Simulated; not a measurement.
CsGa3Se2O6F6: results and run times by method

The system is a periodic cell of composition CsGa3Se2O6F6. A run at the r²SCAN level (36 atoms, 4×4×2 k mesh) took 4.2 min, on 1 thread of an Arm Neoverse V1. Every run below took under ten minutes.

Starting cell: 36 atoms, space group P6_3mc, edges of 7.188, 7.188 and 11.868 Å, angles of 90°, 90° and 120°, 14.75 Å³ per atom. Relaxation of the atoms, computed with an electronic-structure code. Further output: populations and field gradients. Settings: plane waves to 420 eV with PAW; a 4×4×2 k mesh; no spin polarisation. PBE took 6.3 min on 1 thread of an Arm Neoverse V1. Result: gap 4.98 eV.

Cell: 36 atoms, space group P6_3mc, edges of 7.188, 7.188 and 11.868 Å, angles of 90°, 90° and 120°, 14.75 Å³ per atom. Single point with forces, stress, populations and field gradients, computed with an electronic-structure code. Settings: plane waves to 500 eV with PAW; a 4×4×2 k mesh; no spin polarisation. r²SCAN took 4.2 min on 1 thread of an Arm Neoverse V1. Result: gap 5.62 eV, pressure −2.0 GPa, largest force 0.639 eV/Å.

The forces show that the atoms are well away from equilibrium.

The r²SCAN run was launched with:
    dft run input.yaml --threads 1 --pin off --max-ram 3072MiB --backend cpu --events-out ev --progress --plain --runs-dir out

Times are wall-clock times, each measured once on a host shared with other jobs, which makes it rough. The program was a development build of December 2026, and later builds may differ in speed. Gaps are read on the k mesh, which can miss the band edges. The results hold for the settings shown, and need not be converged.
